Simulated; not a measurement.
The cost of calculations on Ga3HO5

Ga3HO5 has 9 atoms, and is taken here with a charge of −1 and with spin multiplicity 2. A run at the PBE0-D4/def2-SVP level (171 basis functions) needed 12 s, on 4 threads of an Arm Neoverse V1. Every run below took under a minute.

Neighbour distances: Ga–Ga 2.54 to 2.94 Å, Ga–O 1.79 to 1.99 Å, O–O 1.39 Å, O–H 0.98 Å. Single points, run with an electronic-structure code. Settings: def2-SVP (171 functions); unrestricted; no search from other starts. Each one ran with 4 threads of an Arm Neoverse V1.

Method   Energy (hartree)  Wall time  Notes
BLYP-D4  −6150.58531       5.5 s      started from an earlier run
PBE-D4   −6149.15662       4.7 s      started from an earlier run
PBE0-D4  −6149.22848       12 s

No ratio to PBE-D4 is drawn for PBE0-D4, since the runs differ in settings. The highest filled level lies above zero in at least one run, where the extra charge is then held only by the finite basis.

The PBE0-D4 run was launched with:
    dft run in.yaml --threads 4 --pin off --events-out ev --progress --plain --max-ram 4787MiB

Times are wall-clock times, each measured once on a shared host, where other jobs can slow it. The times of the program are those of a development build of December 2026. The results hold for the settings shown, and need not be converged.
